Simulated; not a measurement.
# LiSiOBr at 2 levels of theory: results, times and hardware

LiSiOBr (SMILES O=[Si+][Li-][Br]) has 4 atoms, and is taken here as neutral and with spin multiplicity 1. A run at the r²SCAN-D4/def2-SVP level (73 basis functions) needed 2.5 s, on 2 threads of an Intel Xeon at 2.5 GHz (Skylake/Cascade Lake). Every run below took under ten seconds.

Neighbour distances: Li–Br 2.26 Å, Si–O 1.50 Å, Li–Si 2.60 Å. Single points, run with an electronic-structure code. Each one ran with 2 threads of an Intel Xeon at 2.5 GHz (Skylake/Cascade Lake).
- r²SCAN-D4 (def2-SVP, 73 functions; no search from other starts): 2.5 s; energy −2945.92179 hartree
- HF (STO-3G, 37 functions): 1.4 s; energy −2911.52233 hartree

No ratio is drawn from the two times, since the runs differ in settings.

The r²SCAN-D4/def2-SVP run was launched with `dft run input.yaml --threads 2 --pin off --max-ram 4350MiB --events-out events.jsonl --progress --plain --runs-dir runs`.

Each time is the wall time of a single run on a host shared with other jobs, which makes it rough. The program was a development build of December 2026, and later builds may differ in speed. Unless noted, its times include a search for a lower state from other starts. Results belong to these settings; their convergence is not shown here.
